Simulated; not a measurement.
C2H8NO2Sc at 2 levels of theory: results, times and hardware

C2H8NO2Sc has 14 atoms, and is taken here as neutral and with spin multiplicity 1. A run at the r²SCAN-D4/def2-SVP level (141 basis functions) finished in 4.2 s, on 2 threads of an Arm Neoverse V2. Every run below took under ten seconds.

Neighbour distances include: Sc–O 2.31 to 2.33 Å, Sc–N 2.06 Å, Sc–C 2.30 to 2.31 Å, N–O 1.46 Å. Single points, run with an electronic-structure code. Hardware for each run: 2 threads of an Arm Neoverse V2.

Method     Basis                     Energy (hartree)  HOMO–LUMO gap (eV)  Wall time  Notes
r²SCAN-D4  def2-SVP (141 functions)  −1046.33651       2.89                4.2 s      no search from other starts
HF         STO-3G (51 functions)     −1033.04388       –                   0.40 s

No ratio is drawn from the two times, since the runs differ in settings.

The r²SCAN-D4/def2-SVP run was launched with:
    dft run input.yaml --threads 2 --pin off --max-ram 6090MiB --events-out events.jsonl --progress --plain --runs-dir runs

Each time is the wall time of a single run on a shared host, where other jobs can slow it. The times of the program are those of a development build of December 2026. Unless noted, its times include a search for a lower state from other starts. The results hold for the settings shown, and need not be converged.
